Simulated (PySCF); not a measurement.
Timings for C4H6ClO: PBE and PBE0

C4H6ClO (SMILES CCC(Cl)=C[O-]) has 12 atoms, and is taken here with a charge of −1 and with spin multiplicity 1. An NMR calculation at the PBE0/pcSseg-1 level (139 basis functions) finished in 11 s in PySCF, on 1 thread of an Arm Neoverse V2. Every run below took under a minute.

Neighbour distances: C–Cl 1.77 Å, C–O 1.26 Å, C–C 1.36 to 1.53 Å, C–H 1.09 to 1.12 Å. NMR calculations, computed with PySCF 2.14.0 (with in-house routines). Settings: density fitting. Hardware for each run: 1 thread of an Arm Neoverse V2.

Method  Basis                     Mean C shielding (ppm)  Mean H shielding (ppm)  HOMO–LUMO gap (eV)  Wall time  Notes
PBE     IGLO-II (181 functions)   109.2                   29.33                   3.37                17 s
PBE0    pcSseg-1 (139 functions)  109.9                   29.15                   5.35                11 s       also field gradients

No cost ratio is given, since the runs differ in settings.

Times are wall-clock times, each measured once on a shared host, where other jobs can slow it. The results hold for the settings shown, and need not be converged.
